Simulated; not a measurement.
# What PBE and r²SCAN cost for AlCl

The system is a crystal of composition AlCl. A run at the r²SCAN level (4 atoms, 10×10×4 k mesh) finished in 15 s, on 1 thread of an Intel Xeon 6975P-C (Granite Rapids).

Starting cell: 4 atoms, space group Cmm2, edges of 3.483, 6.982 and 3.493 Å, angles of 90°, 95° and 90°, 21.15 Å³ per atom. Relaxation of cell and atoms, computed with an electronic-structure code. Settings: plane waves to 420 eV with PAW; a 6×3×6 k mesh; no spin polarisation. PBE took 50 s on 1 thread of an Intel Xeon Platinum 8259CL (Cascade Lake). Result: relaxed volume 26.41 Å³/atom, no gap.

Another cell: 4 atoms, space group Cmme, edges of 3.556, 3.556 and 9.162 Å, angles of 90°, 90° and 95.4°, 28.83 Å³ per atom. Single point with forces and stress, computed with an electronic-structure code. Settings: plane waves to 500 eV with PAW; a 10×10×4 k mesh; no spin polarisation. r²SCAN took 15 s on 1 thread of an Intel Xeon 6975P-C (Granite Rapids). Result: no gap, pressure −1.1 GPa, largest force 0.238 eV/Å.

The r²SCAN run was launched with `dft run input.yaml --threads 1 --pin off --max-ram 2560MiB --backend cpu --events-out ev --progress --plain --runs-dir out`.

Each time is the wall time of a single run on a shared host, where other jobs can slow it. The program was a development build of December 2026, and later builds may differ in speed. Results belong to these settings; their convergence is not shown here.
